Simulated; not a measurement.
# What PBE and CCSD(T) cost for B2Si

B2Si has 3 atoms, and is taken here with a charge of −1 and with spin multiplicity 2. A run at the CCSD(T)/def2-TZVPD level (117 basis functions) took 5.5 s, on 2 threads of an Arm Neoverse V2, building on an earlier run.

Neighbour distances: B–Si 1.90 Å, B–B 1.51 Å. Single points, run with an electronic-structure code. Settings: def2-TZVPD (117 functions); unrestricted. Each one ran with 2 threads of an Arm Neoverse V2.

| Method | Energy (hartree) | Correlation energy (hartree) | Wall time | Notes |
| --- | --- | --- | --- | --- |
| PBE-D4 | −338.86100 | – | 1.4 s | no search from other starts; started from an earlier run |
| r²SCAN-D4 | −339.02138 | – | 6.5 s | no search from other starts; started from an earlier run |
| PBE0-D4 | −338.88622 | – | 2.9 s |  |
| CCSD(T) | −338.49180 | −0.33605 | 5.5 s | 7 frozen orbitals; no search from other starts; started from an earlier run |

No ratio to PBE-D4 is drawn for r²SCAN-D4, PBE0-D4 or CCSD(T), because of different settings or a start from an earlier run. The highest filled level lies above zero in at least one run, where the extra charge is then held only by the finite basis. ⟨S²⟩ of the unrestricted determinant reaches 1.09, against 0.75 for a pure spin state. The T1 diagnostic reaches 0.067, so coupled cluster is less dependable here than usual.

The CCSD(T) run was launched with `dft run in.yaml --threads 2 --pin off --events-out ev --progress --plain --max-ram 4352MiB`.

Each time is the wall time of a single run on a host shared with other jobs, which makes it rough. The program was a development build of December 2026, and later builds may differ in speed. Unless noted, its times include a search for a lower state from other starts. The results hold for the settings shown, and need not be converged.
